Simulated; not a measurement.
# The cost of calculations on CH2OZn

CH2OZn has 5 atoms, and is taken here as neutral and with spin multiplicity 1. A run at the CCSD(T)/def2-TZVPP level (154 basis functions) took 31 s, on 2 threads of an Arm Neoverse V1. Every run below took under a minute.

Neighbour distances: Zn–C 2.00 Å, C–O 1.21 Å, Zn–H 1.54 Å, C–H 1.12 Å. Single points, run with an electronic-structure code. Settings: def2-TZVPP (154 functions). Hardware for each run: 2 threads of an Arm Neoverse V1.
- PBE-D4: 1.8 s; energy −1893.53168 hartree
- r²SCAN-D4: 3.5 s; energy −1893.84694 hartree
- B3LYP-D4: 2.3 s; energy −1893.98241 hartree
- PBE0-D4: 2.2 s; energy −1893.54438 hartree, HOMO–LUMO gap 4.55 eV
- ωB97M-V: 7.5 s; energy −1893.78582 hartree
- CCSD(T) (11 frozen orbitals): 31 s; energy −1892.58303 hartree, correlation energy −0.89473 hartree

With matching settings and hardware, r²SCAN-D4 took about 2.0 times as long as PBE-D4, ωB97M-V about 4.3 times and CCSD(T) about 18 times.

The CCSD(T) run was launched with `dft run in.yaml --threads 2 --pin off --events-out ev --progress --plain --max-ram 4352MiB`.

Each time is the wall time of a single run on a host shared with other jobs, which makes it rough. The program was a development build of December 2026, and later builds may differ in speed. Unless noted, its times include a search for a lower state from other starts. Results belong to these settings; their convergence is not shown here.
